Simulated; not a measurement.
What HF and r²SCAN cost for CH3OSSi

CH3OSSi (SMILES CO[Si]#[S+]) has 7 atoms, and is taken here with a charge of +1 and with spin multiplicity 1. A run at the r²SCAN-D4/def2-SVP level (79 basis functions) finished in 1.1 s, on 1 thread of an Intel Xeon Platinum 8488C (Sapphire Rapids). Every run below took under ten seconds.

Neighbour distances: Si–S 1.95 Å, Si–O 1.53 Å, C–O 1.42 Å, C–H 1.09 Å. Single points, run with an electronic-structure code. Each run used 1 thread of an Intel Xeon Platinum 8488C (Sapphire Rapids).

Method     Basis                    Energy (hartree)  Wall time  Notes
r²SCAN-D4  def2-SVP (79 functions)  −802.11404        1.1 s      no search from other starts
HF         STO-3G (31 functions)    −791.54298        0.16 s

No ratio is drawn from the two times, since the runs differ in settings.

The r²SCAN-D4/def2-SVP run was launched with:
    dft run input.yaml --threads 1 --pin off --max-ram 2610MiB --events-out events.jsonl --progress --plain --runs-dir runs

Times are wall-clock times, each measured once on a shared host, where other jobs can slow it. The program was a development build of December 2026, and later builds may differ in speed. Unless noted, its times include a search for a lower state from other starts. Results belong to these settings; their convergence is not shown here.
